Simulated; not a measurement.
C4H7B: results and run times by method

C4H7B (SMILES BC(C)C#C) has 12 atoms, and is taken here as neutral and with spin multiplicity 1. A run at the CCSD(T)/def2-SVP level (105 basis functions) took 18 s, on 2 threads of an AMD EPYC (Zen 3).

Neighbour distances: C–C 1.22 to 1.54 Å, B–C 1.58 Å, C–H 1.07 to 1.10 Å, B–H 1.20 to 1.21 Å. Single points, computed with an electronic-structure code. Each one ran with 2 threads of an AMD EPYC (Zen 3).

Method   Basis                       Energy (hartree)  Correlation energy (hartree)  Wall time  Notes
MP2      def2-TZVPP (253 functions)  −180.96121        −0.75463                      13 s       5 frozen orbitals
CCSD(T)  def2-SVP (105 functions)    −180.70792        −0.69897                      18 s       5 frozen orbitals

No cost ratio is given, since the runs differ in settings.

Another geometry was used too. Neighbour distances: C–C 1.20 to 1.53 Å, B–C 1.57 Å, C–H 1.05 to 1.09 Å, B–H 1.17 Å. Single point, run with an electronic-structure code. Settings: def2-SVP (105 functions); no search from other starts. r²SCAN-D4 took 3.3 s on 2 threads of an AMD EPYC (Zen 3). Result: energy −181.13078 hartree, HOMO–LUMO gap 4.91 eV.

The CCSD(T)/def2-SVP run was launched with:
    dft run input.yaml --threads 2 --pin off --max-ram 5220MiB --events-out events.jsonl --progress --plain --runs-dir runs

Each time is the wall time of a single run on a host shared with other jobs, which makes it rough. The times of the program are those of a development build of December 2026. Unless noted, its times include a search for a lower state from other starts. The results hold for the settings shown, and need not be converged.
